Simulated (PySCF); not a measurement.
# What ωB97X and PBE0 cost for C4HFNPS

C4HFNPS (SMILES N#Cc1pc(F)cs1) has 9 atoms, and is taken here as neutral and with spin multiplicity 1. A TDDFT calculation at the PBE0/def2-SVPD level (182 basis functions) took 24 s in PySCF, on 1 thread of an Arm Neoverse V1.

Neighbour distances include: C–S 1.70 to 1.74 Å, C–P 1.73 to 1.77 Å, C–F 1.34 Å, C–N 1.15 Å. TDDFT calculations with polarisability, run with PySCF 2.14.0 (with in-house routines). Settings: def2-SVPD (182 functions); density fitting. Each run used 1 thread of an Arm Neoverse V1.
- PBE0 (6 singlets and 2 triplets; also fields on a grid): 24 s; lowest singlet excitation 4.36 eV, HOMO–LUMO gap 4.98 eV
- ωB97X (1 singlet and 5 triplets): 22 s; lowest singlet excitation 4.54 eV, HOMO–LUMO gap 8.96 eV

No cost ratio is given, since the runs differ in settings.

Each time is the wall time of a single run on a shared host, where other jobs can slow it. Results belong to these settings; their convergence is not shown here.
